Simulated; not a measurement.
# Zn32HS32: results and run times by method

The system is a supercell of composition Zn32HS32 with a charge of +1 per cell. A run at the HSE06 level (65 atoms, 1×1×1 k mesh) took 59 s, on one NVIDIA H100 GPU and 2 threads of an AMD EPYC 7R13 (Zen 3). Every run below took under a minute.

Cell: 65 atoms, edges of 10.713 Å, angles of 90°, 18.91 Å³ per atom. Single points with forces, populations and analysis of states, run with an electronic-structure code. Settings: no spin polarisation. Hardware for each run: one NVIDIA H100 GPU and 2 threads of an AMD EPYC 7R13 (Zen 3).
- PBE (plane waves to 420 eV with PAW; 1×1×1 shifted mesh; symmetry off): 7.9 s; gap 3.06 eV, largest force 0.249 eV/Å
- PBEsol (plane waves to 420 eV with PAW; 1×1×1 mesh): 7.6 s; gap 2.05 eV, largest force 0.110 eV/Å
- r²SCAN (plane waves to 500 eV with PAW; 1×1×1 shifted mesh; symmetry off): 13 s; gap 3.44 eV, largest force 0.509 eV/Å
- HSE06 (plane waves to 420 eV with PAW; 1×1×1 mesh): 59 s; gap 3.44 eV, largest force 0.734 eV/Å

No ratio to PBE is drawn for r²SCAN or HSE06, since the runs differ in settings. The gap is 1.39 eV wider with HSE06 than with PBEsol.

The HSE06 run was launched with `dft run in.yaml --threads 2 --pin off --max-ram 20900MiB --runs-dir r --events-out ev --progress --plain --backend cuda --devices 0, --max-vram 18GiB`.

Each time is the wall time of a single run on a host shared with other jobs, which makes it rough. Other jobs may have used the GPU too. The program was a development build of December 2026, and later builds may differ in speed. Gaps lie between the cell's highest filled and lowest empty level on the k mesh. The results hold for the settings shown, and need not be converged.
